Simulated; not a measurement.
# The cost of calculations on Sn9AsH16

Sn9AsH16 has 26 atoms, and is taken here with a charge of +2 and with spin multiplicity 2. A run at the PBE0-D4/def2-TZVP level (594 basis functions) took 27 s, on one NVIDIA H100 GPU and 2 threads of an AMD EPYC 7R13 (Zen 3). Every run below took under five minutes.

Neighbour distances: Sn–Sn 2.80 Å, Sn–As 2.66 Å, Sn–H 1.71 to 1.72 Å, As–H 1.51 Å. Single points, computed with an electronic-structure code. Settings: def2-TZVP (594 functions); unrestricted; no search from other starts; density fitting; core potential. Hardware for each run: one NVIDIA H100 GPU and 2 threads of an AMD EPYC 7R13 (Zen 3).
- PBE-D4 (started from an earlier run): 18 s; energy −4173.39257 hartree
- PBE0-D4: 27 s; energy −4173.55604 hartree
- r²SCAN0-D4 (started from an earlier run): 21 s; energy −4174.20596 hartree

No ratio to PBE-D4 is drawn for PBE0-D4 or r²SCAN0-D4, because of different settings or a start from an earlier run.

The starting geometry is the same as above. Geometry optimisation, computed with an electronic-structure code. Settings: def2-SVP (346 functions); unrestricted; no search from other starts; core potential. r²SCAN-D4 took 3.6 min on one NVIDIA H100 GPU and 2 threads of an AMD EPYC 7R13 (Zen 3). Result: energy −4174.13680 hartree.

The PBE0-D4/def2-TZVP run was launched with `dft run in.yaml --threads 2 --pin off --events-out ev --progress --plain --max-ram 32768MiB --backend cuda --devices 0, --max-vram 18GiB`.

Times are wall-clock times, each measured once on a host shared with other jobs, which makes it rough. Other jobs may have used the GPU too. The program was a development build of December 2026, and later builds may differ in speed. Results belong to these settings; their convergence is not shown here.
